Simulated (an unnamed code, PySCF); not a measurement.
How long does PBE0 take for C4H7NO?

C4H7NO (SMILES CN=CC1CO1) has 13 atoms, and is taken here as neutral and with spin multiplicity 1. A TDDFT calculation at the PBE0/def2-SVPD level (179 basis functions) took 18 s in PySCF, on 1 thread of an Arm Neoverse V1.

Neighbour distances: C–O 1.39 to 1.40 Å, C–N 1.26 to 1.43 Å, C–C 1.47 Å, C–H 1.08 to 1.10 Å. Single points, run with the unnamed code. Each run used 2 threads of an Intel Xeon at 2.7 GHz.

Method     Basis                     Energy (hartree)  Notes
r²SCAN-D4  def2-SVP (119 functions)  −286.16186        no search from other starts
HF         STO-3G (37 functions)     −281.19679

Another geometry was used too. Neighbour distances: C–O 1.39 to 1.40 Å, C–N 1.25 to 1.43 Å, C–C 1.47 Å, C–H 1.08 to 1.10 Å. TDDFT calculation with polarisability, computed with PySCF 2.14.0 (with in-house routines). Settings: def2-SVPD (179 functions); density fitting. PBE0 (6 singlets and 2 triplets) took 18 s on 1 thread of an Arm Neoverse V1. Result: lowest singlet excitation 5.00 eV, HOMO–LUMO gap 6.96 eV.

The r²SCAN-D4/def2-SVP run was launched with:
    dft run input.yaml --threads 2 --pin off --max-ram 4350MiB --events-out events.jsonl --progress --plain --runs-dir runs

Times are wall-clock times, each measured once on a host shared with other jobs, which makes it rough. The unnamed code was a development build of December 2026. The results hold for the settings shown, and need not be converged.
